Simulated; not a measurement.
# LiNHSF at 2 levels of theory: results, times and hardware

LiNHSF has 5 atoms, and is taken here as neutral and with spin multiplicity 1. A run at the r²SCAN-D4/def2-SVP level (60 basis functions) took 1.3 s, on 2 threads of an Intel Xeon at 2.7 GHz. Every run below took under ten seconds.

Neighbour distances include: N–S 1.56 Å, Li–S 2.44 Å, Li–F 1.62 Å, Li–N 2.14 Å. Single points, computed with an electronic-structure code. Each run used 2 threads of an Intel Xeon at 2.7 GHz.

| Method | Basis | Energy (hartree) | Wall time | Notes |
| --- | --- | --- | --- | --- |
| r²SCAN-D4 | def2-SVP (60 functions) | −560.55779 | 1.3 s | no search from other starts |
| HF | STO-3G (25 functions) | −552.79021 | 0.28 s |  |

No cost ratio is given, since the runs differ in settings.

The r²SCAN-D4/def2-SVP run was launched with `dft run input.yaml --threads 2 --pin off --max-ram 4350MiB --events-out events.jsonl --progress --plain --runs-dir runs`.

Each time is the wall time of a single run on a host shared with other jobs, which makes it rough. The times of the program are those of a development build of December 2026. Unless noted, its times include a search for a lower state from other starts. Results belong to these settings; their convergence is not shown here.
